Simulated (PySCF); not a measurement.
# C6H9FO2 at 2 levels of theory: results, times and hardware

C6H9FO2 (SMILES CC(=O)C(F)C(C)C=O) has 18 atoms, and is taken here as neutral and with spin multiplicity 1. An NMR calculation at the PBE0/pcSseg-1 level (198 basis functions) needed 88 s in PySCF, on 1 thread of an Intel Xeon at 2.5 GHz. Every run below took under five minutes.

Neighbour distances: C–F 1.38 Å, C–O 1.19 to 1.20 Å, C–C 1.50 to 1.54 Å, C–H 1.09 to 1.11 Å. NMR calculation, run with PySCF 2.14.0 (with in-house routines). Settings: pcSseg-1 (198 functions); density fitting. PBE0 took 88 s on 1 thread of an Intel Xeon at 2.5 GHz. Result: mean C shielding 82.8 ppm, mean H shielding 28.40 ppm, HOMO–LUMO gap 6.52 eV.

Another geometry was used too. Neighbour distances: C–F 1.37 Å, C–O 1.20 Å, C–C 1.50 to 1.53 Å, C–H 1.09 to 1.11 Å. NMR calculation, computed with PySCF 2.14.0 (with in-house routines). Settings: pcSseg-1 (198 functions); density fitting; continuum solvent, chloroform. BHandHLYP took 1.7 min on 1 thread of an Intel Xeon at 2.5 GHz. Result: mean C shielding 80.5 ppm, mean H shielding 28.44 ppm, HOMO–LUMO gap 9.30 eV.

Each time is the wall time of a single run on a shared host, where other jobs can slow it. Results belong to these settings; their convergence is not shown here.
